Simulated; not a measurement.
# How long does CCSD(T) take for C2H5LiN?

C2H5LiN (SMILES [Li][CH2][CH+]N) has 9 atoms, and is taken here with a charge of +1 and with spin multiplicity 1. A run at the CCSD(T)/def2-TZVPP level (182 basis functions) needed 26 s, on 2 threads of an AMD EPYC 9R14 (Zen 4). Every run below took under a minute.

Neighbour distances include: C–N 1.33 Å, C–C 1.37 Å, Li–C 2.09 Å, N–H 1.00 to 1.01 Å. Single points, computed with an electronic-structure code. Settings: def2-TZVPP (182 functions). Each run used 2 threads of an AMD EPYC 9R14 (Zen 4).
- PBE-D4: 1.3 s; energy −141.14628 hartree
- r²SCAN-D4: 2.2 s; energy −141.25774 hartree
- B3LYP-D4: 1.8 s; energy −141.36009 hartree
- PBE0-D4: 1.7 s; energy −141.16320 hartree, HOMO–LUMO gap 6.33 eV
- ωB97M-V: 4.5 s; energy −141.26727 hartree
- CCSD(T) (3 frozen orbitals): 26 s; energy −141.04051 hartree, correlation energy −0.62632 hartree

At the same numerical settings on the same kind of machine, r²SCAN-D4 took about 1.7 times as long as PBE-D4, ωB97M-V about 3.5 times and CCSD(T) about 20 times.

The CCSD(T) run was launched with `dft run in.yaml --threads 2 --pin off --events-out ev --progress --plain --max-ram 4352MiB`.

Times are wall-clock times, each measured once on a shared host, where other jobs can slow it. The times of the program are those of a development build of December 2026. Unless noted, its times include a search for a lower state from other starts. Results belong to these settings; their convergence is not shown here.
